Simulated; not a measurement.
# Ca30Mg2F64 at 2 levels of theory: results, times and hardware

The system is a supercell of composition Ca30Mg2F64. A run at the HSE06 level (96 atoms, 1×1×1 shifted k mesh) needed 58 s, on one NVIDIA H100 GPU and 4 threads of an AMD EPYC 7R13 (Zen 3). Every run below took under a minute.

Cell: 96 atoms, edges of 10.843 Å, angles of 90°, 13.28 Å³ per atom. Single points with forces, populations and analysis of states, run with an electronic-structure code. Settings: a 1×1×1 shifted k mesh; no spin polarisation; symmetry off. Each one ran with one NVIDIA H100 GPU and 4 threads of an AMD EPYC 7R13 (Zen 3).
- r²SCAN (plane waves to 500 eV with PAW; also fields on a grid): 9.3 s; gap 8.34 eV, largest force 0.073 eV/Å
- HSE06 (plane waves to 420 eV with PAW): 58 s; gap 9.77 eV, largest force 0.079 eV/Å

No cost ratio is given, since the runs differ in settings.

The HSE06 run was launched with `dft run in.yaml --threads 4 --pin off --max-ram 42750MiB --runs-dir r --events-out ev --progress --plain --backend cuda --devices 0, --max-vram 37GiB`.

Each time is the wall time of a single run on a shared host, where other jobs can slow it. Other jobs may have used the GPU too. The times of the program are those of a development build of December 2026. Gaps lie between the cell's highest filled and lowest empty level on the k mesh. Results belong to these settings; their convergence is not shown here.
